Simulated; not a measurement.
# CHPSi at 12 levels of theory: results, times and hardware

CHPSi has 4 atoms, and is taken here as neutral and with spin multiplicity 3, which need not be its ground state. A run at the CCSDT(Q)/cc-pVDZ level (55 basis functions) finished in 7.2 min, on 1 thread of an Intel Xeon at 2.5 GHz.

Neighbour distances: Si–P 2.22 Å, C–P 1.69 Å, Si–C 1.81 Å, C–H 1.08 Å. Single points, computed with an electronic-structure code. Settings: cc-pVDZ (55 functions). Each run used 1 thread of an Intel Xeon at 2.5 GHz.

| Method | Energy (hartree) | Correlation energy (hartree) | Dipole (D) | Wall time | Notes |
| --- | --- | --- | --- | --- | --- |
| PBE | −669.05716 | – | – | 23 s | unrestricted |
| r²SCAN | −669.33389 | – | 1.14 | 39 s | unrestricted; also forces |
| HF | −667.99427 | – | – | 19 s | unrestricted |
| B3LYP | −669.44051 | – | – | 14 s | unrestricted |
| HSE06 | −669.09731 | – | – | 19 s | unrestricted |
| r²SCAN0 | −669.31997 | – | – | 30 s | unrestricted |
| B2PLYP | −669.10691 | – | – | 33 s | 11 frozen orbitals; unrestricted |
| MP2 | −668.27545 | −0.28123 | – | 44 s | 11 frozen orbitals; unrestricted; density fitting |
| RPA@PBE | −668.48278 | −0.52103 | – | 28 s | 11 frozen orbitals; unrestricted |
| SC-NEVPT2(10,10) | −668.28738 | – | – | 79 s | frozen core; restricted open-shell |
| CCSD(T) | −668.33841 | −0.35982 | – | 94 s | 11 frozen orbitals; restricted open-shell |
| CCSDT(Q) | −668.34183 | −0.34756 | – | 7.2 min | 11 frozen orbitals; unrestricted |

No ratio to PBE is drawn for the higher levels, because of different settings or searches for a lower state. ⟨S²⟩ of the unrestricted determinant reaches 2.32, against 2.00 for a pure spin state. The T1 diagnostic reaches 0.069, so coupled cluster is less dependable here than usual. A busy host probably lengthened these runs.

The CCSDT(Q) run was launched with `dft run in.yaml --threads 1 --pin off --events-out ev --progress --plain --max-ram 2393MiB`.

Times are wall-clock times, each measured once on a shared host, where other jobs can slow it. The times of the program are those of a development build of December 2026. Unless noted, its times include a search for a lower state from other starts. The results hold for the settings shown, and need not be converged.
